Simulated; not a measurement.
# SiCl2F: results and run times by method

SiCl2F has 4 atoms, and is taken here with a charge of −1 and with spin multiplicity 1. A run at the CCSD(T)/def2-TZVPPD level (190 basis functions) took 70 s, on 2 threads of an Arm Neoverse V2. Every run below took under five minutes.

Neighbour distances: Si–Cl 2.01 to 2.14 Å. No bond of normal length joins F and SiCl2, which come within 2.46 Å. Single points, run with an electronic-structure code. Settings: def2-TZVPPD (190 functions). Hardware for each run: 2 threads of an Arm Neoverse V2.

| Method | Energy (hartree) | Correlation energy (hartree) | HOMO–LUMO gap (eV) | Wall time | Notes |
| --- | --- | --- | --- | --- | --- |
| PBE-D4 | −1309.31107 | – | – | 4.2 s |  |
| r²SCAN-D4 | −1309.78153 | – | – | 9.0 s |  |
| B3LYP-D4 | −1309.96875 | – | – | 3.8 s |  |
| PBE0-D4 | −1309.38916 | – | 2.64 | 3.6 s |  |
| ωB97M-V | −1309.82411 | – | – | 11 s |  |
| CCSD(T) | −1308.33404 | −0.83877 | – | 70 s | 16 frozen orbitals |

With matching settings and hardware, r²SCAN-D4 took about 2.2 times as long as PBE-D4, ωB97M-V about 2.6 times and CCSD(T) about 17 times.

The CCSD(T) run was launched with `dft run in.yaml --threads 2 --pin off --events-out ev --progress --plain --max-ram 4352MiB`.

Each time is the wall time of a single run on a shared host, where other jobs can slow it. The program was a development build of December 2026, and later builds may differ in speed. Unless noted, its times include a search for a lower state from other starts. The results hold for the settings shown, and need not be converged.
